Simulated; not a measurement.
# C4H4S at 2 levels of theory: results, times and hardware

C4H4S (SMILES c1ccsc1) has 9 atoms, and is taken here as neutral and with spin multiplicity 3, which need not be its ground state. A run at the B3LYP-D4/def2-TZVP level (185 basis functions) took 6.1 s, on 4 threads of an Intel Xeon 6975P-C (Granite Rapids).

Neighbour distances: C–S 1.72 Å, C–C 1.36 to 1.42 Å, C–H 1.08 Å. Single point with forces, run with an electronic-structure code. Settings: def2-TZVP (185 functions); unrestricted. B3LYP-D4 took 6.1 s on 4 threads of an Intel Xeon 6975P-C (Granite Rapids). Result: energy −552.96983 hartree, dipole 1.15 D.

Another geometry was used too. Neighbour distances: C–S 1.70 Å, C–C 1.36 to 1.42 Å, C–H 1.08 Å. Single point, run with an electronic-structure code. Settings: cc-pVTZ-DK (210 functions); unrestricted. revPBE-D3(BJ) took 10 s on 4 threads of an AMD EPYC 7R43 (Zen 3). Result: energy −553.99685 hartree.

The B3LYP-D4/def2-TZVP run was launched with `dft run input.yaml --threads 4 --pin off --max-ram 11264MiB --backend cpu --events-out ev --progress --plain --runs-dir out`.

Each time is the wall time of a single run on a shared host, where other jobs can slow it. The program was a development build of December 2026, and later builds may differ in speed. Unless noted, its times include a search for a lower state from other starts. The results hold for the settings shown, and need not be converged.
